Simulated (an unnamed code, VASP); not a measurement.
# BeGeSb2 at 3 levels of theory: results, times and hardware

The system is a crystal of composition BeGeSb2. A run at the r²SCAN level (8 atoms, 6×4×4 k mesh) took 30 s in the unnamed code, on 2 threads of an Arm Neoverse V2.

Cell: 8 atoms, space group Pmn2_1, edges of 4.184, 8.327 and 5.850 Å, angles of 90°, 25.47 Å³ per atom. Single points with forces and stress, run with the unnamed code. Settings: a 6×4×4 k mesh; no spin polarisation. Hardware for each run: 2 threads of an Arm Neoverse V2.

| Method | Basis | Gap (eV) | Pressure (GPa) | Largest force (eV/Å) | Wall time | Notes |
| --- | --- | --- | --- | --- | --- | --- |
| PBE | PAW, 420 eV | none | 1.3 | 0.220 | 21 s | also bands on a path |
| r²SCAN | PAW, 500 eV | 0.03 | 0.0 | 0.002 | 30 s |  |

No cost ratio is given, since the runs differ in settings.

Starting cell: 8 atoms, space group Pmn2_1, edges of 4.165, 8.270 and 5.809 Å, angles of 90°, 25.01 Å³ per atom. Relaxation of cell and atoms, computed with VASP 6.6.1. Settings: plane waves to 660 eV with PAW (Be, Ge_d, Sb); a 6×4×4 k mesh; no spin polarisation. r²SCAN+rVV10 result: relaxed volume 25.30 Å³/atom, no gap.

The r²SCAN run was launched with `dft run input.yaml --threads 2 --pin off --max-ram 3686MiB --backend cpu --events-out ev --progress --plain --runs-dir out`.

Times are wall-clock times, each measured once on a shared host, where other jobs can slow it. The times of the unnamed code are those of a development build of December 2026. Gaps are read on the k mesh, which can miss the band edges. The results hold for the settings shown, and need not be converged.
